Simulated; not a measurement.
# C2H6LiN: results and run times by method

C2H6LiN has 10 atoms, and is taken here as neutral and with spin multiplicity 1. A run at the CCSD(T)/def2-TZVPP level (196 basis functions) took 72 s, on 2 threads of an Arm Neoverse V1. Every run below took under five minutes.

Neighbour distances include: C–N 1.29 Å, C–C 1.51 Å, Li–C 2.00 Å, N–H 1.02 Å. No bond of normal length joins C2H4LiN and H2, which come within 2.54 Å. Single points, run with an electronic-structure code. Settings: def2-TZVPP (196 functions). Each run used 2 threads of an Arm Neoverse V1.

| Method | Energy (hartree) | Correlation energy (hartree) | HOMO–LUMO gap (eV) | Wall time | Notes |
| --- | --- | --- | --- | --- | --- |
| PBE-D4 | −141.87007 | – | – | 2.4 s |  |
| r²SCAN-D4 | −141.97833 | – | – | 4.6 s |  |
| B3LYP-D4 | −142.09516 | – | – | 2.5 s |  |
| PBE0-D4 | −141.88336 | – | 3.16 | 2.5 s |  |
| ωB97M-V | −141.98836 | – | – | 9.5 s |  |
| CCSD(T) | −141.76920 | −0.67711 | – | 72 s | 3 frozen orbitals |

At the same numerical settings on the same kind of machine, r²SCAN-D4 took about 1.9 times as long as PBE-D4, ωB97M-V about 4.0 times and CCSD(T) about 31 times.

The CCSD(T) run was launched with `dft run in.yaml --threads 2 --pin off --events-out ev --progress --plain --max-ram 4352MiB`.

Each time is the wall time of a single run on a shared host, where other jobs can slow it. The program was a development build of December 2026, and later builds may differ in speed. Unless noted, its times include a search for a lower state from other starts. The results hold for the settings shown, and need not be converged.
